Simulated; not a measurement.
# How long does CCSD(T) take for SiH2TeF2?

SiH2TeF2 (SMILES F[Si](F)[TeH2+]) has 6 atoms, and is taken here with a charge of +1 and with spin multiplicity 2. A run at the CCSD(T)/def2-SVP level (82 basis functions) finished in 71 s, on 1 thread of an AMD EPYC (Zen 3). Every run below took under five minutes.

Neighbour distances: Si–Te 2.81 Å, Si–F 1.62 Å, Te–H 1.69 Å. Single points, run with an electronic-structure code. Settings: unrestricted; core potential. Each one ran with 1 thread of an AMD EPYC (Zen 3).

| Method | Basis | Energy (hartree) | Correlation energy (hartree) | Wall time | Notes |
| --- | --- | --- | --- | --- | --- |
| PBE0 | def2-TZVPD (200 functions) | −757.99290 | – | 36 s | also forces |
| MP2 | def2-TZVPP (182 functions) | −756.94544 | −1.05465 | 26 s | 11 frozen orbitals |
| CCSD(T) | def2-SVP (82 functions) | −756.11217 | −0.61066 | 71 s | 11 frozen orbitals |

No ratio to PBE0/def2-TZVPD is drawn for MP2/def2-TZVPP or CCSD(T)/def2-SVP, since the runs differ in settings.

Another geometry was used too. Neighbour distances: Si–Te 2.67 Å, Si–F 1.58 to 1.59 Å, Te–H 1.63 Å. Single point, run with an electronic-structure code. Settings: def2-SVP (82 functions); unrestricted; no search from other starts; core potential. r²SCAN-D4 took 9.0 s on 1 thread of an AMD EPYC (Zen 3). Result: energy −757.91090 hartree.

The CCSD(T)/def2-SVP run was launched with `dft run input.yaml --threads 1 --pin off --max-ram 2610MiB --events-out events.jsonl --progress --plain --runs-dir runs`.

Times are wall-clock times, each measured once on a host shared with other jobs, which makes it rough. The times of the program are those of a development build of December 2026. Unless noted, its times include a search for a lower state from other starts. The results hold for the settings shown, and need not be converged.
